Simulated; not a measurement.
# How long does CCSD(T) take for C4H6BNO?

C4H6BNO (SMILES BC1(C#N)COC1) has 13 atoms, and is taken here as neutral and with spin multiplicity 1. A run at the CCSD(T)/def2-SVP level (128 basis functions) needed 30 s, on 2 threads of an Intel Xeon Platinum 8259CL (Cascade Lake). Every run below took under a minute.

Neighbour distances include: C–O 1.41 to 1.44 Å, C–N 1.16 Å, C–C 1.44 to 1.59 Å, B–C 1.56 Å. Single points, computed with an electronic-structure code. Hardware for each run: 2 threads of an Intel Xeon Platinum 8259CL (Cascade Lake).

| Method | Basis | Energy (hartree) | Correlation energy (hartree) | HOMO–LUMO gap (eV) | Dipole (D) | Wall time | Notes |
| --- | --- | --- | --- | --- | --- | --- | --- |
| PBE0 | def2-SVPD (191 functions) | −310.18991 | – | 6.63 | 2.70 | 7.8 s | also forces |
| MP2 | def2-TZVPP (301 functions) | −310.15970 | −1.16508 | – | – | 16 s | 7 frozen orbitals |
| CCSD(T) | def2-SVP (128 functions) | −309.67338 | −1.03367 | – | – | 30 s | 7 frozen orbitals |

No ratio to PBE0/def2-SVPD is drawn for MP2/def2-TZVPP or CCSD(T)/def2-SVP, since the runs differ in settings.

Another geometry was used too. Neighbour distances include: C–O 1.42 Å, C–N 1.14 Å, C–C 1.44 to 1.56 Å, B–C 1.58 Å. Single point, computed with an electronic-structure code. Settings: def2-SVP (128 functions); no search from other starts. r²SCAN-D4 took 2.6 s on 2 threads of an Intel Xeon Platinum 8259CL (Cascade Lake). Result: energy −310.34518 hartree, HOMO–LUMO gap 3.51 eV.

The CCSD(T)/def2-SVP run was launched with `dft run input.yaml --threads 2 --pin off --max-ram 5220MiB --events-out events.jsonl --progress --plain --runs-dir runs`.

Each time is the wall time of a single run on a host shared with other jobs, which makes it rough. The times of the program are those of a development build of December 2026. Unless noted, its times include a search for a lower state from other starts. The results hold for the settings shown, and need not be converged.
